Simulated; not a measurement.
# How long does CCSD(T) take for CH8AlGaSi?

CH8AlGaSi (SMILES [SiH3][CH2][AlH][GaH2]) has 12 atoms, and is taken here as neutral and with spin multiplicity 1. A run at the CCSD(T)/def2-TZVPP level (275 basis functions) needed 53 s, on 4 threads of an Intel Xeon 6975P-C (Granite Rapids).

Neighbour distances include: Ga–Al 2.51 Å, Si–C 1.85 Å, Al–C 1.98 Å, Ga–H 1.58 Å. Single points, run with an electronic-structure code. Each run used 4 threads of an Intel Xeon 6975P-C (Granite Rapids).

| Method | Basis | Energy (hartree) | Correlation energy (hartree) | HOMO–LUMO gap (eV) | Dipole (D) | Wall time | Notes |
| --- | --- | --- | --- | --- | --- | --- | --- |
| LDA | def2-TZVPP (275 functions) | −2494.02670 | – | 3.02 | – | 1.2 s |  |
| revPBE-D4 | def2-TZVPP (275 functions) | −2499.45950 | – | 3.19 | – | 1.6 s |  |
| B97M-V | def2-TZVPP (275 functions) | −2499.21052 | – | 3.50 | – | 5.5 s |  |
| r²SCAN-D4 | def2-TZVPP (275 functions) | −2499.61114 | – | 3.59 | 2.09 | 3.2 s | also forces |
| HSE06-D4 | def2-TZVPP (275 functions) | −2499.14723 | – | 4.11 | – | 3.0 s |  |
| PBE0-D4 | def2-TZVPP (275 functions) | −2499.16448 | – | 4.87 | – | 2.7 s |  |
| r²SCANh-D4 | def2-TZVPP (275 functions) | −2499.59606 | – | 4.21 | – | 3.9 s |  |
| B2PLYP | def2-TZVPP (275 functions) | −2499.04860 | – | – | – | 4.4 s | 20 frozen orbitals |
| MP2 | def2-QZVPP (526 functions) | −2497.58783 | −0.89771 | – | – | 21 s | 20 frozen orbitals |
| RPA@PBE | def2-TZVPP (275 functions) | −2497.67845 | −1.12056 | – | – | 4.2 s | 20 frozen orbitals |
| CCSD(T) | def2-TZVPP (275 functions) | −2497.33452 | −0.70284 | – | – | 53 s | 20 frozen orbitals |

With matching settings and hardware, B2PLYP/def2-TZVPP took about 3.5 times as long as LDA/def2-TZVPP, RPA@PBE/def2-TZVPP about 3.3 times and CCSD(T)/def2-TZVPP about 42 times. No ratio to LDA/def2-TZVPP is drawn for r²SCAN-D4/def2-TZVPP or MP2/def2-QZVPP, since the runs differ in settings.

The CCSD(T)/def2-TZVPP run was launched with `dft run in.yaml --threads 4 --pin off --events-out ev --progress --plain --max-ram 10444MiB`.

Each time is the wall time of a single run on a shared host, where other jobs can slow it. The times of the program are those of a development build of December 2026. Unless noted, its times include a search for a lower state from other starts. The results hold for the settings shown, and need not be converged.
